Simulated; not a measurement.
# HgO: results and run times by method

The system is a crystal of composition HgO. A run at the HSE06 level (4 atoms, 4×4×6 k mesh) finished in 16 min, on 1 thread of an Arm Neoverse V1.

Cell: 4 atoms, space group Cmme, edges of 5.345, 5.345 and 3.662 Å, angles of 90°, 90° and 103.8°, 25.40 Å³ per atom. Single points, run with an electronic-structure code. Settings: no spin polarisation. Each one ran with 1 thread of an Arm Neoverse V1.
- PBE (plane waves to 420 eV with PAW; 4×4×6 mesh; also forces and stress): 4.4 s; gap 1.73 eV, pressure 0.0 GPa, largest force 0.000 eV/Å
- r²SCAN (plane waves to 500 eV with PAW; 6×6×8 mesh; started from an earlier run; also bands on a path): 50 s; gap 2.05 eV
- HSE06 (plane waves to 420 eV with PAW; 4×4×6 mesh; also forces, stress, bands on a path, DOS, populations and fields on a grid): 16 min; gap 3.17 eV, pressure −2.3 GPa, largest force 0.479 eV/Å

No ratio to PBE is drawn for r²SCAN or HSE06, since the runs differ in settings. The gap is 1.44 eV wider with HSE06 than with PBE.

The HSE06 run was launched with `dft run input.yaml --threads 1 --pin off --max-ram 3072MiB --backend cpu --events-out ev --progress --plain --runs-dir out`.

Times are wall-clock times, each measured once on a host shared with other jobs, which makes it rough. The program was a development build of December 2026, and later builds may differ in speed. Gaps are read on the k mesh, which can miss the band edges. Results belong to these settings; their convergence is not shown here.
